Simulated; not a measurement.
C4H9GeNO at 3 levels of theory: results, times and hardware

C4H9GeNO (SMILES O=[C]1NCC[CH2][GeH2]1) has 16 atoms, and is taken here as neutral and with spin multiplicity 1. A run at the CCSD(T)/def2-SVP level (161 basis functions) needed 74 s, on 4 threads of an Arm Neoverse V1. Every run below took under five minutes.

Neighbour distances include: Ge–C 1.97 to 2.00 Å, C–O 1.22 Å, C–N 1.36 to 1.45 Å, C–C 1.53 Å. Single points, run with an electronic-structure code. Each run used 4 threads of an Arm Neoverse V1.

Method   Basis                       Energy (hartree)  Correlation energy (hartree)  Wall time  Notes
MP2      def2-TZVPP (360 functions)  −2362.86661       −1.36349                      15 s       15 frozen orbitals
CCSD(T)  def2-SVP (161 functions)    −2362.13077       −1.21603                      74 s       15 frozen orbitals

No cost ratio is given, since the runs differ in settings.

Another geometry was used too. Neighbour distances include: Ge–C 1.99 to 2.00 Å, C–O 1.21 Å, C–N 1.35 to 1.45 Å, C–C 1.53 Å. Single point, run with an electronic-structure code. Settings: def2-SVP (161 functions); no search from other starts. r²SCAN-D4 took 2.9 s on 4 threads of an Arm Neoverse V1. Result: energy −2364.18872 hartree.

The CCSD(T)/def2-SVP run was launched with:
    dft run input.yaml --threads 4 --pin off --max-ram 7830MiB --events-out events.jsonl --progress --plain --runs-dir runs

Each time is the wall time of a single run on a shared host, where other jobs can slow it. The times of the program are those of a development build of December 2026. Unless noted, its times include a search for a lower state from other starts. Results belong to these settings; their convergence is not shown here.
